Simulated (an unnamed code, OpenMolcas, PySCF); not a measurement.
The cost of calculations on C2H2ClN

C2H2ClN (SMILES N#CCCl) has 6 atoms, and is taken here as neutral and with spin multiplicity 1. A run at the CCSD(T)/def2-TZVPP level (163 basis functions) finished in 9.5 s in the unnamed code, on 2 threads of an Intel Xeon Platinum 8488C (Sapphire Rapids).

Neighbour distances: C–Cl 1.78 Å, C–N 1.15 Å, C–C 1.45 Å, C–H 1.09 Å. Single points, run with the unnamed code. Each run used 2 threads of an Intel Xeon Platinum 8488C (Sapphire Rapids).

Method     Basis                       Energy (hartree)  Correlation energy (hartree)  HOMO–LUMO gap (eV)  Dipole (D)  Wall time  Notes
BLYP-D4    def2-TZVPP (163 functions)  −592.37385        –                             5.82                –           1.1 s
revPBE-D4  def2-TZVPP (163 functions)  −592.30115        –                             5.87                –           1.1 s
B97M-V     def2-TZVPP (163 functions)  −592.27755        –                             6.60                –           4.2 s
r²SCAN-D4  def2-TZVPP (163 functions)  −592.29675        –                             6.38                3.31        2.7 s      also forces
HSE06-D4   def2-TZVPP (163 functions)  −592.08311        –                             7.57                –           1.8 s
LC-ωPBE    def2-TZVPP (163 functions)  −592.18279        –                             13.68               –           1.5 s
PBE0-D4    def2-TZVPP (163 functions)  −592.09806        –                             8.37                –           1.8 s
PBE-QIDH   def2-TZVPP (163 functions)  −591.99044        –                             –                   –           2.8 s      8 frozen orbitals
MP2        def2-QZVPP (301 functions)  −591.65736        −0.74494                      –                   –           10 s       8 frozen orbitals
RPA@PBE    def2-TZVPP (163 functions)  −591.95340        −1.09863                      –                   –           2.1 s      8 frozen orbitals
CCSD(T)    def2-TZVPP (163 functions)  −591.64587        −0.75152                      –                   –           9.5 s      8 frozen orbitals

At the same numerical settings on the same kind of machine, PBE-QIDH/def2-TZVPP took about 2.4 times as long as BLYP-D4/def2-TZVPP, RPA@PBE/def2-TZVPP about 1.8 times and CCSD(T)/def2-TZVPP about 8.3 times. No ratio to BLYP-D4/def2-TZVPP is drawn for r²SCAN-D4/def2-TZVPP or MP2/def2-QZVPP, since the runs differ in settings.

Neighbour distances: C–Cl 1.78 Å, C–N 1.15 Å, C–C 1.45 Å, C–H 1.09 Å. NMR calculations, computed with PySCF 2.14.0 (with in-house routines). Settings: pcSseg-2 (179 functions); density fitting. Hardware for each run: 1 thread of an Arm Neoverse V1.

Method  Mean C shielding (ppm)  Mean H shielding (ppm)  HOMO–LUMO gap (eV)
KT3     111.3                   27.49                   5.95
B97-2   109.5                   27.67                   8.02

Another geometry was used too. Neighbour distances: C–Cl 1.80 Å, C–N 1.14 Å, C–C 1.44 Å, C–H 1.09 Å. Single points with forces, run with OpenMolcas 26.06. Hardware for each run: 1 thread of an Arm Neoverse V1.

Method  Basis                      Energy (hartree)  HOMO–LUMO gap (eV)  Dipole (D)
PBE     6-311+G** (108 functions)  −592.03650        5.64                3.28
HF      def2-SVP (70 functions)    −590.58083        16.11               3.48
PBE0    def2-SVP (70 functions)    −591.78348        8.34                3.22

The CCSD(T)/def2-TZVPP run was launched with:
    dft run in.yaml --threads 2 --pin off --events-out ev --progress --plain --max-ram 4352MiB

Times are wall-clock times, each measured once on a shared host, where other jobs can slow it. The unnamed code was a development build of December 2026, and later builds may differ in speed. Unless noted, its times include a search for a lower state from other starts. The results hold for the settings shown, and need not be converged.
